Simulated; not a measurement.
# How long does CCSD(T) take for CH5AlCl2Se?

CH5AlCl2Se has 10 atoms, and is taken here with a charge of +1 and with spin multiplicity 2. A run at the CCSD(T)/def2-TZVPP level (275 basis functions) finished in 20 s, on one NVIDIA H100 GPU and 2 threads of an AMD EPYC 7R13 (Zen 3). Every run below took under a minute.

Neighbour distances include: Al–Se 2.65 Å, Al–Cl 2.12 Å, Al–C 1.94 Å, Se–H 1.47 Å. Single points, computed with an electronic-structure code. Settings: unrestricted. Each run used one NVIDIA H100 GPU and 2 threads of an AMD EPYC 7R13 (Zen 3).

| Method | Basis | Energy (hartree) | Correlation energy (hartree) | Wall time | Notes |
| --- | --- | --- | --- | --- | --- |
| PBE-D4 | def2-TZVPP (275 functions) | −3604.44381 | – | 6.0 s |  |
| r²SCAN-D4 | def2-TZVPP (275 functions) | −3605.24684 | – | 6.5 s |  |
| B3LYP-D4 | def2-TZVPP (275 functions) | −3605.46534 | – | 6.0 s |  |
| PBE0-D4 | def2-TZVPP (275 functions) | −3604.61236 | – | 4.3 s |  |
| ωB97M-V | def2-TZVPP (275 functions) | −3605.11745 | – | 9.5 s |  |
| B2PLYP | def2-TZVPP (275 functions) | −3604.55314 | – | 7.0 s | 25 frozen orbitals |
| MP2 | def2-QZVPP (506 functions) | −3602.74128 | −1.24783 | 19 s | 25 frozen orbitals |
| CCSD(T) | def2-TZVPP (275 functions) | −3602.40658 | −0.99543 | 20 s | 25 frozen orbitals |

No ratio to PBE-D4/def2-TZVPP is drawn for the higher levels, because of different settings or searches for a lower state.

The CCSD(T)/def2-TZVPP run was launched with `dft run in.yaml --threads 2 --pin off --events-out ev --progress --plain --max-ram 32768MiB --backend cuda --devices 0, --max-vram 18GiB`.

Times are wall-clock times, each measured once on a host shared with other jobs, which makes it rough. Other jobs may have used the GPU too. The times of the program are those of a development build of December 2026. Unless noted, its times include a search for a lower state from other starts. The results hold for the settings shown, and need not be converged.
